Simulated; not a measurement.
# How long does CCSD(T) take for Si2NHO?

Si2NHO (SMILES [nH]1[si]2o[si]1=2) has 5 atoms, and is taken here as neutral and with spin multiplicity 3, which need not be its ground state. A run at the CCSD(T)/def2-TZVPP level (160 basis functions) took 11 min, on 1 thread of an Arm Neoverse V1.

Neighbour distances: Si–Si 2.57 Å, Si–O 1.74 Å, Si–N 1.79 Å, N–H 1.02 Å. Single point, computed with an electronic-structure code. Settings: def2-TZVPP (160 functions); unrestricted. CCSD(T) (12 frozen orbitals) took 11 min on 1 thread of an Arm Neoverse V1. Result: energy −708.49469 hartree, correlation energy −0.66387 hartree.

The T1 diagnostic reaches 0.046, so coupled cluster is less dependable here than usual.

Another geometry was used too. Neighbour distances: Si–Si 2.60 Å, Si–O 1.74 Å, Si–N 1.79 Å, N–H 1.02 Å. Single point, run with an electronic-structure code. Settings: def2-TZVPD (172 functions); unrestricted. PBE0 took 30 s on 1 thread of an Arm Neoverse V1. Result: energy −709.23750 hartree.

The CCSD(T)/def2-TZVPP run was launched with `dft run input.yaml --threads 1 --pin off --max-ram 2610MiB --events-out events.jsonl --progress --plain --runs-dir runs`.

Each time is the wall time of a single run on a host shared with other jobs, which makes it rough. The times of the program are those of a development build of December 2026. Unless noted, its times include a search for a lower state from other starts. The results hold for the settings shown, and need not be converged.
